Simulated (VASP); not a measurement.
# The cost of calculations on NiCl2

The system is a crystal of composition NiCl2. A run at the r²SCAN+U level (3 atoms, 6×6×6 k mesh) needed 75 s in VASP, with 1 MPI rank on an Intel Xeon Platinum 8559C (Emerald Rapids). Every run below took under five minutes.

Cell: 3 atoms, space group Fm-3m, edges of 4.237 Å, angles of 60°, 17.93 Å³ per atom. Single points with populations, run with VASP 6.6.1. Settings: spin-polarised.
- PBE (plane waves to 600 eV with PAW (Cl, Ni); 8×8×8 mesh): 70 s with 1 MPI rank on an AMD EPYC (Zen 5); no gap, pressure 3.9 GPa, net moment 2.00 μB
- r²SCAN+U (plane waves to 520 eV with PAW (Cl, Ni); 6×6×6 mesh; U = 5 eV on Ni; also fields on a grid): 75 s with 1 MPI rank on an Intel Xeon Platinum 8559C (Emerald Rapids); no gap, pressure 3.1 GPa, net moment 2.00 μB

No cost ratio is given, since the runs differ in hardware and settings.

The r²SCAN+U run was launched with `mpirun -np 1 vasp_std > vasp.out`.

Each time is the wall time of a single run on a host shared with other jobs, which makes it rough. Results belong to these settings; their convergence is not shown here.
